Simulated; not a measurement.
# How long does r²SCAN take for C6H5NS?

C6H5NS (SMILES C#CCc1cncs1) has 13 atoms, and is taken here as neutral and with spin multiplicity 1. A run at the r²SCAN-D4/def2-SVP level (141 basis functions) finished in 1.0 s, on 4 threads of an Intel Xeon 6975P-C (Granite Rapids).

Neighbour distances: C–S 1.73 to 1.74 Å, C–N 1.28 to 1.35 Å, C–C 1.20 to 1.49 Å, C–H 1.05 to 1.09 Å. Single points, computed with an electronic-structure code. Hardware for each run: 4 threads of an Intel Xeon 6975P-C (Granite Rapids).
- r²SCAN-D4 (def2-SVP, 141 functions; no search from other starts): 1.0 s; energy −683.97517 hartree
- HF (STO-3G, 49 functions): 0.18 s; energy −674.14472 hartree

No ratio is drawn from the two times, since the runs differ in settings.

The r²SCAN-D4/def2-SVP run was launched with `dft run input.yaml --threads 4 --pin off --max-ram 7830MiB --events-out events.jsonl --progress --plain --runs-dir runs`.

Each time is the wall time of a single run on a shared host, where other jobs can slow it. The times of the program are those of a development build of December 2026. Unless noted, its times include a search for a lower state from other starts. The results hold for the settings shown, and need not be converged.
